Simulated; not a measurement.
# NaCaSnHS: results and run times by method

NaCaSnHS has 5 atoms, and is taken here as neutral and with spin multiplicity 1. A run at the r²SCAN-D4/def2-SVP level (88 basis functions) finished in 1.8 s, on 2 threads of an Intel Xeon at 2.7 GHz.

Neighbour distances: Sn–S 2.27 Å, Ca–S 2.72 Å, Na–Ca 2.90 Å. No bond of normal length joins NaCaSnS and H, which come within 2.31 Å. Single points, run with an electronic-structure code. Each one ran with 2 threads of an Intel Xeon at 2.7 GHz.

| Method | Basis | Energy (hartree) | Wall time | Notes |
| --- | --- | --- | --- | --- |
| r²SCAN-D4 | def2-SVP (88 functions) | −1452.72783 | 1.8 s | no search from other starts; core potential |
| HF | STO-3G (59 functions) | −7186.84929 | 0.78 s |  |

No ratio is drawn from the two times, since the runs differ in settings.

The r²SCAN-D4/def2-SVP run was launched with `dft run input.yaml --threads 2 --pin off --max-ram 4350MiB --events-out events.jsonl --progress --plain --runs-dir runs`.

Times are wall-clock times, each measured once on a host shared with other jobs, which makes it rough. The times of the program are those of a development build of December 2026. Unless noted, its times include a search for a lower state from other starts. The results hold for the settings shown, and need not be converged.
